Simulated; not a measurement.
AlSi2H4OCl at 2 levels of theory: results, times and hardware

AlSi2H4OCl has 9 atoms, and is taken here as neutral and with spin multiplicity 1. A run at the r²SCAN-D4/def2-SVP level (106 basis functions) took 2.9 s, on 2 threads of an Arm Neoverse V1.

Neighbour distances include: Si–Si 2.30 Å, Al–Si 2.68 Å, Si–O 1.71 to 1.72 Å, Al–O 1.81 Å. No bond of normal length joins AlSi2H3O and HCl, which come within 1.82 Å. Single points, run with an electronic-structure code. Each one ran with 2 threads of an Arm Neoverse V1.

Method     Basis                     Energy (hartree)  Wall time  Notes
r²SCAN-D4  def2-SVP (106 functions)  −1358.56844       2.9 s      no search from other starts
HF         STO-3G (45 functions)     −1340.86682       0.24 s

No cost ratio is given, since the runs differ in settings.

The r²SCAN-D4/def2-SVP run was launched with:
    dft run input.yaml --threads 2 --pin off --max-ram 4350MiB --events-out events.jsonl --progress --plain --runs-dir runs

Each time is the wall time of a single run on a host shared with other jobs, which makes it rough. The times of the program are those of a development build of December 2026. Unless noted, its times include a search for a lower state from other starts. The results hold for the settings shown, and need not be converged.
